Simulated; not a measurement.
# What PBE and CCSD(T) cost for C2H9InOSi

C2H9InOSi has 14 atoms, and is taken here with a charge of +1 and with spin multiplicity 2. A run at the CCSD(T)/def2-TZVPP level (311 basis functions) took 35 s, on one NVIDIA H100 GPU and 2 threads of an AMD EPYC 7R13 (Zen 3). Every run below took under a minute.

Neighbour distances include: In–O 2.02 Å, In–C 2.13 to 2.14 Å, Si–O 1.62 Å, Si–H 1.49 to 1.50 Å. Single points, run with an electronic-structure code. Settings: unrestricted; core potential.

| Method | Basis | Energy (hartree) | Correlation energy (hartree) | Wall time | Hardware | Notes |
| --- | --- | --- | --- | --- | --- | --- |
| PBE-D4 | def2-TZVPP (311 functions) | −635.93537 | – | 12 s | 1 × NVIDIA H100 + 2 threads, AMD EPYC 7R13 (Zen 3) |  |
| r²SCAN-D4 | def2-TZVPP (311 functions) | −636.23510 | – | 12 s | 1 × NVIDIA H100 + 2 threads, AMD EPYC 7R13 (Zen 3) |  |
| B3LYP-D4 | def2-TZVPP (311 functions) | −636.38443 | – | 9.5 s | 1 × NVIDIA H100 + 2 threads, AMD EPYC 7R13 (Zen 3) |  |
| PBE0-D4 | def2-TZVPP (311 functions) | −635.96582 | – | 11 s | 1 × NVIDIA H100 + 2 threads, AMD EPYC 7R13 (Zen 3) |  |
| ωB97M-V | def2-TZVPP (311 functions) | −636.09746 | – | 7.5 s | 1 × NVIDIA H100 + 2 threads, AMD EPYC 7R13 (Zen 3) |  |
| B2PLYP | def2-TZVPP (311 functions) | −635.80127 | – | 8.0 s | 1 × NVIDIA H100 + 2 threads, AMD EPYC 7R13 (Zen 3) | 12 frozen orbitals |
| MP2 | def2-QZVPP (593 functions) | −635.00269 | −1.19113 | 23 s | 1 × NVIDIA H100 + 2 threads, AMD EPYC 7R13 (Zen 3) | 12 frozen orbitals |
| RPA@PBE0 | def2-SVP (131 functions) | −634.46929 | −1.03694 | 24 s | 2 threads, AMD EPYC 7R13 (Zen 3) | 12 frozen orbitals |
| CCSD(T) | def2-TZVPP (311 functions) | −634.85364 | −1.06119 | 35 s | 1 × NVIDIA H100 + 2 threads, AMD EPYC 7R13 (Zen 3) | 12 frozen orbitals |

No ratio to PBE-D4/def2-TZVPP is drawn for the higher levels, because of different hardware or settings or searches for a lower state. The T1 diagnostic reaches 0.060, so coupled cluster is less dependable here than usual.

The CCSD(T)/def2-TZVPP run was launched with `dft run in.yaml --threads 2 --pin off --events-out ev --progress --plain --max-ram 32768MiB --backend cuda --devices 0, --max-vram 18GiB`.

Each time is the wall time of a single run on a host shared with other jobs, which makes it rough. Other jobs may have used the GPU too. The times of the program are those of a development build of December 2026. Unless noted, its times include a search for a lower state from other starts. The results hold for the settings shown, and need not be converged.
